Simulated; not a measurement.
The cost of calculations on Si2H5SO2

Si2H5SO2 (SMILES O[SiH](O)S[SiH2]) has 10 atoms, and is taken here as neutral and with spin multiplicity 2. A run at the CCSD(T)/def2-TZVPP level (258 basis functions) finished in 21 s, on one NVIDIA H100 GPU and 2 threads of an AMD EPYC 7R13 (Zen 3). Every run below took under five minutes.

Neighbour distances: Si–S 2.13 to 2.14 Å, Si–O 1.63 to 1.64 Å, Si–H 1.47 to 1.49 Å, O–H 0.96 Å. Single points, run with an electronic-structure code. Settings: unrestricted.

Method     Basis                       Energy (hartree)  Correlation energy (hartree)  Dipole (D)  Wall time  Hardware                                            Notes
PBE-D4     def2-TZVPP (258 functions)  −1130.22353       –                             1.00        7.0 s      2 threads, AMD EPYC 7R13 (Zen 3)                    also forces
r²SCAN-D4  def2-TZVPP (258 functions)  −1130.70285       –                             0.94        15 s       2 threads, AMD EPYC 7R13 (Zen 3)                    also forces
B3LYP-D4   def2-TZVPP (258 functions)  −1130.92338       –                             0.95        17 s       2 threads, AMD EPYC 7R13 (Zen 3)                    also forces
PBE0-D4    def2-TZVPP (258 functions)  −1130.31321       –                             –           15 s       2 threads, AMD EPYC 7R13 (Zen 3)
ωB97M-V    def2-TZVPP (258 functions)  −1130.73578       –                             0.89        36 s       2 threads, AMD EPYC 7R13 (Zen 3)                    also forces
B2PLYP     def2-TZVPP (258 functions)  −1130.38336       –                             –           15 s       2 threads, AMD EPYC 7R13 (Zen 3)                    17 frozen orbitals
MP2        def2-QZVPP (474 functions)  −1129.25697       −0.95101                      –           7.5 s      1 × NVIDIA H100 + 2 threads, AMD EPYC 7R13 (Zen 3)  17 frozen orbitals
CCSD(T)    def2-TZVPP (258 functions)  −1129.22634       −0.95734                      –           21 s       1 × NVIDIA H100 + 2 threads, AMD EPYC 7R13 (Zen 3)  17 frozen orbitals

No ratio to PBE-D4/def2-TZVPP is drawn for the higher levels, because of different hardware or settings or searches for a lower state.

Neighbour distances at the start: Si–S 2.14 to 2.15 Å, Si–O 1.62 Å, Si–H 1.45 to 1.46 Å, O–H 0.95 Å. Geometry optimisation, run with an electronic-structure code. Settings: def2-TZVP (203 functions); unrestricted. PBE0-D4 took 1.7 min on one NVIDIA H100 GPU and 2 threads of an AMD EPYC 7R13 (Zen 3). Result: energy −1130.30970 hartree, dipole 0.99 D.

A busy host probably lengthened the run of PBE0-D4.

The CCSD(T)/def2-TZVPP run was launched with:
    dft run in.yaml --threads 2 --pin off --events-out ev --progress --plain --max-ram 32768MiB --backend cuda --devices 0, --max-vram 18GiB

Times are wall-clock times, each measured once on a host shared with other jobs, which makes it rough. Other jobs may have used the GPU too. The program was a development build of December 2026, and later builds may differ in speed. Unless noted, its times include a search for a lower state from other starts. Results belong to these settings; their convergence is not shown here.
